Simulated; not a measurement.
# The cost of calculations on CH4SZn

CH4SZn has 7 atoms, and is taken here with a charge of −1 and with spin multiplicity 2. A run at the BHLYP/def2-SVPD level (113 basis functions) took 4.4 s, on 4 threads of an Arm Neoverse V2. Every run below took under ten seconds.

Neighbour distances: Zn–S 2.17 Å, C–S 1.82 Å, Zn–H 1.53 Å, C–H 1.09 Å. Single point with forces, computed with an electronic-structure code. Settings: def2-SVPD (113 functions); unrestricted. BHLYP took 4.4 s on 4 threads of an Arm Neoverse V2. Result: energy −2217.62202 hartree.

Another geometry was used too. Neighbour distances: Zn–S 2.42 Å, C–S 2.10 Å, Zn–H 1.30 Å, C–H 1.01 to 1.30 Å. No bond of normal length joins CH3SZn and H, which come within 1.36 Å. The geometry need not be a minimum. Single point with forces, computed with an electronic-structure code. Settings: def2-mTZVP (86 functions); unrestricted. wPBEh took 2.9 s on 4 threads of an Arm Neoverse V2. Result: energy −2217.54830 hartree.

The BHLYP/def2-SVPD run was launched with `dft run in.yaml --threads 4 --pin off --events-out ev --progress --plain --max-ram 10444MiB`.

Each time is the wall time of a single run on a shared host, where other jobs can slow it. The program was a development build of December 2026, and later builds may differ in speed. Unless noted, its times include a search for a lower state from other starts. The results hold for the settings shown, and need not be converged.
